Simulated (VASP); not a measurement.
# Timings for MgZn3O4: PBEsol and HSE06

The system is a periodic cell of composition MgZn3O4. A run at the HSE06 level (64 atoms, 1×1×1 shifted k mesh) needed 19 min in VASP, with 4 MPI ranks on an Intel Xeon Platinum 8375C (Ice Lake).

Cell: 64 atoms, space group P1, edges of 8.506 Å, angles of 90°, 9.62 Å³ per atom. Single points with forces and stress, run with VASP 6.6.1. Settings: a 1×1×1 shifted k mesh; no spin polarisation; symmetry off.

| Method | Basis | Gap (eV) | Pressure (GPa) | Largest force (eV/Å) | Wall time | Hardware | Notes |
| --- | --- | --- | --- | --- | --- | --- | --- |
| PBEsol | PAW (Mg, O, Zn), 700 eV | 2.74 | 0.6 | 0.069 | 11 min | 1 MPI rank, Intel Xeon (Emerald Rapids) |  |
| HSE06 | PAW (Mg, O, Zn), 520 eV | 4.57 | 1.3 | 0.139 | 19 min | 4 MPI ranks, Intel Xeon Platinum 8375C (Ice Lake) | PRECFOCK = Fast |

No ratio is drawn from the two times, since the runs differ in hardware and settings. The time of HSE06 includes a first step with PBE, which took 2.2 min.

Each step of the HSE06 run was launched with `mpirun -np 4 vasp_std > vasp.out`.

Times are wall-clock times, each measured once on a shared host, where other jobs can slow it. Gaps are read on the k mesh, which can miss the band edges. The 1×1×1 mesh is coarse, and a denser one would cost more. The results hold for the settings shown, and need not be converged.
